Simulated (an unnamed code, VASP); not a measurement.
# Sr8Ti8CuO24 at 5 levels of theory: results, times and hardware

The system is a supercell of composition Sr8Ti8CuO24 with a charge of +1 per cell. A run at the HSE06 level (41 atoms, 1×1×1 shifted k mesh) took 73 s in the unnamed code, on 8 threads of an Arm Neoverse V1.

Cell: 41 atoms, edges of 7.873 Å, angles of 90°, 11.90 Å³ per atom. Single points with forces, computed with the unnamed code. Settings: no spin polarisation. Each run used 8 threads of an Arm Neoverse V1.
- PBE (plane waves to 420 eV with PAW (an earlier set); 2×2×2 shifted mesh): 16 s; gap 1.63 eV, largest force 0.124 eV/Å
- PBEsol (plane waves to 420 eV with PAW (an earlier set); 1×1×1 shifted mesh): 4.7 s; gap 1.70 eV, largest force 0.231 eV/Å
- r²SCAN (plane waves to 500 eV with PAW (an earlier set); 1×1×1 shifted mesh): 9.6 s; gap 1.88 eV, largest force 0.356 eV/Å
- HSE06 (plane waves to 420 eV with PAW (an earlier set); 1×1×1 shifted mesh): 73 s; gap 3.29 eV, largest force 0.299 eV/Å

With matching settings and hardware, HSE06 took about 15 times as long as PBEsol. No ratio to PBEsol is drawn for r²SCAN, since the runs differ in settings. The gap is 1.59 eV wider with HSE06 than with PBEsol.

Cell: 41 atoms, edges of 7.873 Å, angles of 90°, 11.90 Å³ per atom. Its atoms' positions may differ from those above. Single point with forces and stress, run with VASP 6.6.1. Settings: plane waves to 520 eV with PAW (Cu, O, Sr_sv, Ti_sv); a 1×1×1 k mesh; no spin polarisation; PBE0 (PRECFOCK = Fast) on one NVIDIA H100 GPU and 1 MPI rank on an AMD EPYC 7R13 (Zen 3). Result: largest force 0.427 eV/Å.

The HSE06 run was launched with `dft run input.yaml --threads 8 --pin off --max-ram 19783MiB --backend cpu --events-out ev --progress --plain --runs-dir out`.

Each time is the wall time of a single run on a host shared with other jobs, which makes it rough. The unnamed code was a development build of December 2026, and later builds may differ in speed. Gaps lie between the cell's highest filled and lowest empty level on the k mesh. The 1×1×1 mesh is coarse, and a denser one would cost more. The results hold for the settings shown, and need not be converged.
